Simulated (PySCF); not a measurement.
# How long does B3LYP take for C6H13AlO?

C6H13AlO (SMILES CC[O][Al]1[CH2]CC[CH2]1) has 21 atoms, and is taken here as neutral and with spin multiplicity 1. An NMR calculation at the B3LYP/pcSseg-1 level (208 basis functions) finished in 64 s in PySCF, on 1 thread of an Arm Neoverse N1.

Neighbour distances include: Al–O 1.70 Å, Al–C 1.96 Å, C–O 1.39 Å, C–C 1.52 to 1.54 Å. NMR calculations, computed with PySCF 2.14.0 (with in-house routines). Settings: pcSseg-1 (208 functions); density fitting. Each one ran with 1 thread of an Arm Neoverse N1.

| Method | Mean C shielding (ppm) | Mean H shielding (ppm) | HOMO–LUMO gap (eV) | Wall time | Notes |
| --- | --- | --- | --- | --- | --- |
| B3LYP | 152.9 | 30.02 | 6.25 | 64 s |  |
| PBE0 | 159.2 | 29.92 | 6.68 | 68 s | also field gradients |

No ratio is drawn from the two times, since the runs differ in settings.

Times are wall-clock times, each measured once on a host shared with other jobs, which makes it rough. The results hold for the settings shown, and need not be converged.
